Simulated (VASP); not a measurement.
# How long does r²SCAN take for Mg2As?

The system is a crystal of composition Mg2As. A relaxation of cell and atoms at the r²SCAN level (6 atoms, 4×4×4 k mesh) needed 35 min in VASP, with 1 MPI rank on an AMD EPYC (Zen 5).

Starting cell: 6 atoms, space group P4_2/nmc, edges of 4.515, 4.515 and 6.500 Å, angles of 90°, 22.08 Å³ per atom. Relaxations of cell and atoms, computed with VASP 6.6.1. Settings: a 4×4×4 k mesh; no spin polarisation.

| Method | Basis | Relaxed volume (Å³/atom) | Gap (eV) | Wall time | Hardware |
| --- | --- | --- | --- | --- | --- |
| PBE | PAW (As, Mg), 600 eV | 23.27 | none | 3.1 min | 1 MPI rank, AMD EPYC 9R45 (Zen 5) |
| r²SCAN | PAW (As, Mg), 660 eV | 22.66 | none | 35 min | 1 MPI rank, AMD EPYC (Zen 5) |

No ratio is drawn from the two times, since the runs differ in hardware and settings. The time of r²SCAN includes a first relaxation with PBE, which took 3.7 min.

Each step of the r²SCAN run was launched with `mpirun -np 1 vasp_std > vasp.out`.

Times are wall-clock times, each measured once on a host shared with other jobs, which makes it rough. Results belong to these settings; their convergence is not shown here.
